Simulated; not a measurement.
How long does PBE0 take for NaNH?

NaNH has 3 atoms, and is taken here as neutral and with spin multiplicity 4, which need not be its ground state. A run at the PBE0-D4/aug-cc-pVTZ level (119 basis functions) needed 3.5 s, on 1 thread of an Arm Neoverse V2. Every run below took under ten seconds.

Neighbour distances: N–H 1.08 Å. No bond of normal length joins NH and Na, which come within 3.05 Å. Single points with forces, run with an electronic-structure code. Settings: aug-cc-pVTZ (119 functions); unrestricted.

Method   Energy (hartree)  Dipole (D)  Wall time  Hardware
HF       −216.83587        2.10        1.1 s      1 thread, Arm Neoverse V1
PBE0-D4  −217.36113        2.45        3.5 s      1 thread, Arm Neoverse V2

No cost ratio is given, since the runs differ in hardware.

The PBE0-D4 run was launched with:
    dft run input.yaml --threads 1 --pin off --max-ram 2560MiB --backend cpu --events-out ev --progress --plain --runs-dir out

Each time is the wall time of a single run on a shared host, where other jobs can slow it. The program was a development build of December 2026, and later builds may differ in speed. Unless noted, its times include a search for a lower state from other starts. The results hold for the settings shown, and need not be converged.
